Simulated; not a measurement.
# Sn3GeO4: results and run times by method

The system is a periodic cell of composition Sn3GeO4. A run at the r²SCAN level (8 atoms, 6×6×6 k mesh) took 44 s, on 4 threads of an Arm Neoverse V2, building on an earlier run. Every run below took under five minutes.

Cell: 8 atoms, space group P1, edges of 5.177, 5.549 and 5.768 Å, angles of 92.2°, 90.2° and 90.8°, 20.70 Å³ per atom. Single points, computed with an electronic-structure code. Settings: a 6×6×6 k mesh; no spin polarisation. Each one ran with 4 threads of an Arm Neoverse V2.
- PBE (plane waves to 420 eV with PAW; also forces, stress, bands on a path, DOS, Bader charges and populations): 2.6 min; gap 1.65 eV, pressure 0.0 GPa
- r²SCAN (plane waves to 500 eV with PAW; started from an earlier run; also analysis of states): 44 s; gap 1.95 eV

No cost ratio is given, since the runs differ in settings.

The r²SCAN run was launched with `dft run input.yaml --threads 4 --pin off --max-ram 8192MiB --backend cpu --events-out ev --progress --plain --runs-dir out`.

Each time is the wall time of a single run on a shared host, where other jobs can slow it. The times of the program are those of a development build of December 2026. Gaps are read on the k mesh, which can miss the band edges. The results hold for the settings shown, and need not be converged.
